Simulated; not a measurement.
# Timings for Zn33S31: PBE, HSE06 and more

The system is a supercell of composition Zn33S31 with a charge of −1 per cell. A run at the HSE06 level (64 atoms, 1×1×1 shifted k mesh) needed 44 s, on one NVIDIA GB200 GPU and 8 threads of an Arm Neoverse V2.

Cell: 64 atoms, edges of 10.713 Å, angles of 90°, 19.21 Å³ per atom. Single points with forces, populations and analysis of states, computed with an electronic-structure code. Settings: a 1×1×1 shifted k mesh; spin-polarised; symmetry off; total moment held.

| Method | Basis | Gap (eV) | Largest force (eV/Å) | Net moment (μB) | Wall time | Hardware |
| --- | --- | --- | --- | --- | --- | --- |
| LDA | PAW, 420 eV | 0.28 | 0.123 | 1.00 | 8.5 s | 1 × NVIDIA H100 + 2 threads, AMD EPYC 7R13 (Zen 3) |
| PBE | PAW, 420 eV | 0.47 | 0.091 | 1.00 | 9.0 s | 1 × NVIDIA H100 + 2 threads, AMD EPYC 7R13 (Zen 3) |
| r²SCAN | PAW, 500 eV | 0.81 | 0.108 | 1.00 | 5.9 s | 1 × NVIDIA GB200 + 8 threads, Arm Neoverse V2 |
| HSE06 | PAW, 420 eV | – | 0.129 | – | 44 s | 1 × NVIDIA GB200 + 8 threads, Arm Neoverse V2 |
| PBE0 | PAW, 420 eV | – | 0.129 | – | 2.1 min | 1 × NVIDIA H100 + 2 threads, AMD EPYC 7R13 (Zen 3) |

No ratio to PBE is drawn for r²SCAN, HSE06 or PBE0, because of different hardware or settings or searches for a lower state. At one k point in this cell, the results of HSE06 and PBE0 may be off.

The HSE06 run was launched with `dft run in.yaml --threads 8 --pin off --max-ram 118750MiB --runs-dir r --events-out ev --progress --plain --backend cuda --devices 0, --max-vram 170GiB`.

Times are wall-clock times, each measured once on a shared host, where other jobs can slow it. Other jobs may have used the GPU too. The program was a development build of December 2026, and later builds may differ in speed. With spin, its times can include a search for a lower state. Gaps lie between the cell's highest filled and lowest empty level on the k mesh. The results hold for the settings shown, and need not be converged.
